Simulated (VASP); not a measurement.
# Timings for CrRu: RPBE and r²SCAN

The system is a crystal of composition CrRu. A run at the r²SCAN level (2 atoms, 9×9×9 k mesh) finished in 2.1 min in VASP, with 1 MPI rank on an AMD EPYC 7571.

Cell: 2 atoms, space group Pm-3m, edges of 2.867 Å, angles of 90°, 11.79 Å³ per atom. Single points, computed with VASP 6.6.1. Settings: no spin polarisation.

| Method | Basis | k mesh | Gap (eV) | Pressure (GPa) | Wall time | Hardware |
| --- | --- | --- | --- | --- | --- | --- |
| RPBE | PAW (Cr_pv, Ru_pv), 500 eV | 6×6×6 | none | 35.1 | 7.7 s | 1 MPI rank, AMD EPYC 7R13 (Zen 3) |
| r²SCAN | PAW (Cr_pv, Ru_pv), 520 eV | 9×9×9 | none | 25.5 | 2.1 min | 1 MPI rank, AMD EPYC 7571 |

No ratio is drawn from the two times, since the runs differ in hardware and settings. The time of r²SCAN includes a first step with PBE, which took 24 s.

Each step of the r²SCAN run was launched with `mpirun -np 1 vasp_std > vasp.out`.

Times are wall-clock times, each measured once on a shared host, where other jobs can slow it. The results hold for the settings shown, and need not be converged.
